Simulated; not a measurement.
Timings for CaGaPO: HF and r²SCAN

CaGaPO has 4 atoms, and is taken here as neutral and with spin multiplicity 1. A run at the r²SCAN-D4/def2-SVP level (88 basis functions) took 4.8 s, on 2 threads of an Arm Neoverse N1.

Neighbour distances: Ga–O 1.74 Å, Ca–P 2.50 Å, P–O 1.74 Å. Single points, computed with an electronic-structure code. Each one ran with 2 threads of an Arm Neoverse N1.

Method     Basis                    Energy (hartree)  Wall time  Notes
r²SCAN-D4  def2-SVP (88 functions)  −3018.40025       4.8 s      no search from other starts
HF         STO-3G (45 functions)    −2981.50408       2.2 s

No ratio is drawn from the two times, since the runs differ in settings.

The r²SCAN-D4/def2-SVP run was launched with:
    dft run input.yaml --threads 2 --pin off --max-ram 4350MiB --events-out events.jsonl --progress --plain --runs-dir runs

Each time is the wall time of a single run on a host shared with other jobs, which makes it rough. The times of the program are those of a development build of December 2026. Unless noted, its times include a search for a lower state from other starts. Results belong to these settings; their convergence is not shown here.
